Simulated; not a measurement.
# What HF and r²SCAN cost for GaSi2H2OF

GaSi2H2OF has 7 atoms, and is taken here as neutral and with spin multiplicity 1. A run at the r²SCAN-D4/def2-SVP level (106 basis functions) needed 1.1 s, on 2 threads of an Intel Xeon 6975P-C (Granite Rapids). Every run below took under ten seconds.

Neighbour distances include: Ga–O 1.87 Å, Si–Si 2.33 Å, Si–F 1.74 Å, Si–O 1.61 Å. Single points, run with an electronic-structure code. Hardware for each run: 2 threads of an Intel Xeon 6975P-C (Granite Rapids).
- r²SCAN-D4 (def2-SVP, 106 functions; no search from other starts): 1.1 s; energy −2679.46477 hartree, HOMO–LUMO gap 1.40 eV
- HF (STO-3G, 48 functions): 0.89 s; energy −2645.09148 hartree

No ratio is drawn from the two times, since the runs differ in settings.

The r²SCAN-D4/def2-SVP run was launched with `dft run input.yaml --threads 2 --pin off --max-ram 4350MiB --events-out events.jsonl --progress --plain --runs-dir runs`.

Times are wall-clock times, each measured once on a shared host, where other jobs can slow it. The times of the program are those of a development build of December 2026. Unless noted, its times include a search for a lower state from other starts. The results hold for the settings shown, and need not be converged.
